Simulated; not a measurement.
Timings for AlSi2H3O: PBE, CCSD(T) and more

AlSi2H3O has 7 atoms, and is taken here as neutral and with spin multiplicity 1. A run at the CCSD(T)/def2-TZVPP level (199 basis functions) finished in 53 s, on 2 threads of an Arm Neoverse V2.

Neighbour distances include: Si–Si 2.33 Å, Al–Si 2.28 to 2.39 Å, Si–O 1.52 Å, Si–H 1.50 Å. No bond of normal length joins AlSi2HO and H2, which come within 3.37 Å. Single points, computed with an electronic-structure code. Settings: def2-TZVPP (199 functions). Each one ran with 2 threads of an Arm Neoverse V2.

Method     Energy (hartree)  Correlation energy (hartree)  HOMO–LUMO gap (eV)  Wall time  Notes
PBE-D4     −897.93223        –                             –                   2.6 s
r²SCAN-D4  −898.31006        –                             –                   5.5 s
B3LYP-D4   −898.49525        –                             –                   3.5 s
PBE0-D4    −897.98670        –                             2.66                3.7 s
ωB97M-V    −898.33154        –                             –                   13 s
CCSD(T)    −896.96058        −0.63254                      –                   53 s       16 frozen orbitals

At the same numerical settings on the same kind of machine, r²SCAN-D4 took about 2.1 times as long as PBE-D4, ωB97M-V about 5.0 times and CCSD(T) about 20 times.

The CCSD(T) run was launched with:
    dft run in.yaml --threads 2 --pin off --events-out ev --progress --plain --max-ram 4352MiB

Times are wall-clock times, each measured once on a host shared with other jobs, which makes it rough. The times of the program are those of a development build of December 2026. Unless noted, its times include a search for a lower state from other starts. The results hold for the settings shown, and need not be converged.
